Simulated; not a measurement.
# The cost of calculations on SiHO2Cl2

SiHO2Cl2 has 6 atoms, and is taken here with a charge of −1 and with spin multiplicity 1. A run at the CCSD(T)/def2-SVP level (87 basis functions) needed 6.6 s, on 1 thread of an Arm Neoverse V1.

Neighbour distances: Si–Cl 2.14 Å, Si–O 1.55 to 1.69 Å, O–H 0.97 Å. Single points, run with an electronic-structure code. Settings: def2-SVP (87 functions). Each one ran with 1 thread of an Arm Neoverse V1.

| Method | Energy (hartree) | Correlation energy (hartree) | Wall time | Notes |
| --- | --- | --- | --- | --- |
| BLYP | −1360.64058 | – | 2.0 s |  |
| SVWN5 | −1355.50932 | – | 1.2 s |  |
| r²SCAN | −1360.53921 | – | 5.4 s |  |
| HF | −1357.96321 | – | 0.91 s |  |
| B3LYP | −1360.72534 | – | 2.8 s |  |
| PBE0-D4 | −1360.11312 | – | 2.6 s |  |
| ωB97M-V | −1360.59429 | – | 13 s |  |
| B2PLYP | −1360.13723 | – | 4.5 s | 17 frozen orbitals |
| MP2 | −1358.69332 | −0.73011 | 1.2 s | 17 frozen orbitals |
| RPA@PBE | −1359.02380 | −1.10966 | 3.6 s | 17 frozen orbitals |
| CCSD(T) | −1358.73856 | −0.77535 | 6.6 s | 17 frozen orbitals |

With matching settings and hardware, B2PLYP took about 2.3 times as long as BLYP, MP2 about 0.60 times and RPA@PBE about 1.8 times. A ratio under one can come from fewer iterations or a quieter host. No ratio to BLYP is drawn for CCSD(T), since the runs differ in settings. MP2 gives 94 % of the correlation energy of CCSD(T).

The CCSD(T) run was launched with `dft run in.yaml --threads 1 --pin off --max-ram 3480MiB --events-out events.jsonl --progress --plain --runs-dir runs`.

Times are wall-clock times, each measured once on a host shared with other jobs, which makes it rough. The times of the program are those of a development build of December 2026. Unless noted, its times include a search for a lower state from other starts. Results belong to these settings; their convergence is not shown here.
